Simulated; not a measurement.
# How long does CCSD(T) take for CH5OS?

CH5OS has 8 atoms, and is taken here with a charge of +1 and with spin multiplicity 1. A run at the CCSD(T)/def2-TZVPP level (174 basis functions) finished in 35 s, on 2 threads of an Intel Xeon Platinum 8259CL (Cascade Lake). Every run below took under a minute.

Neighbour distances: C–O 1.32 Å, S–H 1.35 to 1.44 Å, O–H 0.97 Å, C–H 1.11 Å. No bond of normal length joins CH2O and H3S, which come within 1.57 Å. Single points, run with an electronic-structure code. Settings: def2-TZVPP (174 functions). Each run used 2 threads of an Intel Xeon Platinum 8259CL (Cascade Lake).

| Method | Energy (hartree) | Correlation energy (hartree) | HOMO–LUMO gap (eV) | Wall time | Notes |
| --- | --- | --- | --- | --- | --- |
| PBE-D4 | −513.86317 | – | – | 2.5 s |  |
| r²SCAN-D4 | −514.07267 | – | – | 4.1 s |  |
| B3LYP-D4 | −514.19661 | – | – | 3.1 s |  |
| PBE0-D4 | −513.89569 | – | 4.91 | 3.3 s |  |
| ωB97M-V | −514.09126 | – | – | 8.5 s |  |
| CCSD(T) | −513.47996 | −0.64391 | – | 35 s | 7 frozen orbitals |

With matching settings and hardware, r²SCAN-D4 took about 1.6 times as long as PBE-D4, ωB97M-V about 3.4 times and CCSD(T) about 14 times.

The CCSD(T) run was launched with `dft run in.yaml --threads 2 --pin off --events-out ev --progress --plain --max-ram 4352MiB`.

Times are wall-clock times, each measured once on a shared host, where other jobs can slow it. The program was a development build of December 2026, and later builds may differ in speed. Unless noted, its times include a search for a lower state from other starts. The results hold for the settings shown, and need not be converged.
